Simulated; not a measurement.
C2H5ClSi2 at 8 levels of theory: results, times and hardware

C2H5ClSi2 (SMILES C#C[SiH]([SiH3])Cl) has 10 atoms, and is taken here as neutral and with spin multiplicity 1. A run at the CCSD(T)/def2-TZVPP level (258 basis functions) took 1.9 min, on 4 threads of an Arm Neoverse V2. Every run below took under five minutes.

Neighbour distances include: Si–Cl 2.06 Å, Si–Si 2.34 Å, Si–C 1.82 Å, C–C 1.21 Å. Single points, run with an electronic-structure code. Each one ran with 4 threads of an Arm Neoverse V2.

Method     Basis                       Energy (hartree)  Correlation energy (hartree)  HOMO–LUMO gap (eV)  Dipole (D)  Wall time  Notes
PBE-D4     def2-TZVPP (258 functions)  −1117.86210       –                             4.95                1.50        2.1 s      also forces
r²SCAN-D4  def2-TZVPP (258 functions)  −1118.32106       –                             5.43                1.60        4.2 s      also forces
PBE0-D4    def2-TZVPP (258 functions)  −1117.96296       –                             6.98                –           2.8 s
ωB97M-V    def2-TZVPP (258 functions)  −1118.34842       –                             10.98               1.61        11 s       also forces
ωB97X-V    def2-TZVPP (258 functions)  −1118.26797       –                             11.38               –           7.0 s
B2PLYP     def2-TZVPP (258 functions)  −1118.01169       –                             –                   –           5.5 s      17 frozen orbitals
MP2        def2-QZVPP (474 functions)  −1116.89445       −0.78832                      –                   –           19 s       17 frozen orbitals
CCSD(T)    def2-TZVPP (258 functions)  −1116.89685       −0.82439                      –                   –           1.9 min    17 frozen orbitals

On like hardware and at like settings, r²SCAN-D4/def2-TZVPP took about 2.0 times as long as PBE-D4/def2-TZVPP, and ωB97M-V/def2-TZVPP about 4.9 times. No ratio to PBE-D4/def2-TZVPP is drawn for the other higher levels, since the runs differ in settings.

The CCSD(T)/def2-TZVPP run was launched with:
    dft run in.yaml --threads 4 --pin off --events-out ev --progress --plain --max-ram 10444MiB

Times are wall-clock times, each measured once on a shared host, where other jobs can slow it. The times of the program are those of a development build of December 2026. Unless noted, its times include a search for a lower state from other starts. Results belong to these settings; their convergence is not shown here.
